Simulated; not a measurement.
# How long does PBE0 take for C3H4N2?

C3H4N2 (SMILES N#CC=CN) has 9 atoms, and is taken here as neutral and with spin multiplicity 3, which need not be its ground state. A run at the PBE0/def2-TZVPD level (221 basis functions) took 8.4 s, on 2 threads of an Arm Neoverse V1. Every run below took under ten seconds.

Neighbour distances: C–N 1.18 to 1.36 Å, C–C 1.37 to 1.42 Å, N–H 1.02 Å, C–H 1.10 Å. Single point, computed with an electronic-structure code. Settings: def2-TZVPD (221 functions); unrestricted. PBE0 took 8.4 s on 2 threads of an Arm Neoverse V1. Result: energy −225.89872 hartree.

Another geometry was used too. Neighbour distances: C–N 1.15 to 1.36 Å, C–C 1.35 to 1.40 Å, N–H 1.00 to 1.01 Å, C–H 1.08 Å. Single point, computed with an electronic-structure code. Settings: def2-SVP (90 functions); unrestricted; no search from other starts. r²SCAN-D4 took 2.8 s on 2 threads of an Arm Neoverse V1. Result: energy −225.77504 hartree.

The PBE0/def2-TZVPD run was launched with `dft run input.yaml --threads 2 --pin off --max-ram 5220MiB --events-out events.jsonl --progress --plain --runs-dir runs`.

Each time is the wall time of a single run on a shared host, where other jobs can slow it. The program was a development build of December 2026, and later builds may differ in speed. Unless noted, its times include a search for a lower state from other starts. Results belong to these settings; their convergence is not shown here.
